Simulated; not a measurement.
# How long does CCSD(T) take for C4H7BSSi?

C4H7BSSi (SMILES Bc1csc([SiH3])c1) has 14 atoms, and is taken here as neutral and with spin multiplicity 1. A run at the CCSD(T)/def2-SVP level (141 basis functions) finished in 58 s, on 2 threads of an Intel Xeon at 2.5 GHz (Skylake/Cascade Lake). Every run below took under a minute.

Neighbour distances include: C–S 1.71 to 1.75 Å, Si–C 1.87 Å, C–C 1.38 to 1.44 Å, B–C 1.53 Å. Single points, computed with an electronic-structure code. Each run used 2 threads of an Intel Xeon at 2.5 GHz (Skylake/Cascade Lake).

| Method | Basis | Energy (hartree) | Correlation energy (hartree) | Wall time | Notes |
| --- | --- | --- | --- | --- | --- |
| MP2 | def2-TZVPP (337 functions) | −867.78846 | −1.03130 | 45 s | 15 frozen orbitals |
| CCSD(T) | def2-SVP (141 functions) | −867.25371 | −0.93605 | 58 s | 15 frozen orbitals |

No cost ratio is given, since the runs differ in settings.

Another geometry was used too. Neighbour distances include: C–S 1.71 to 1.74 Å, Si–C 1.88 Å, C–C 1.36 to 1.43 Å, B–C 1.53 Å. Single point, computed with an electronic-structure code. Settings: def2-SVP (141 functions); no search from other starts. r²SCAN-D4 took 11 s on 2 threads of an Intel Xeon at 2.5 GHz (Skylake/Cascade Lake). Result: energy −868.63069 hartree, HOMO–LUMO gap 3.93 eV.

The CCSD(T)/def2-SVP run was launched with `dft run input.yaml --threads 2 --pin off --max-ram 5220MiB --events-out events.jsonl --progress --plain --runs-dir runs`.

Each time is the wall time of a single run on a host shared with other jobs, which makes it rough. The times of the program are those of a development build of December 2026. Unless noted, its times include a search for a lower state from other starts. Results belong to these settings; their convergence is not shown here.
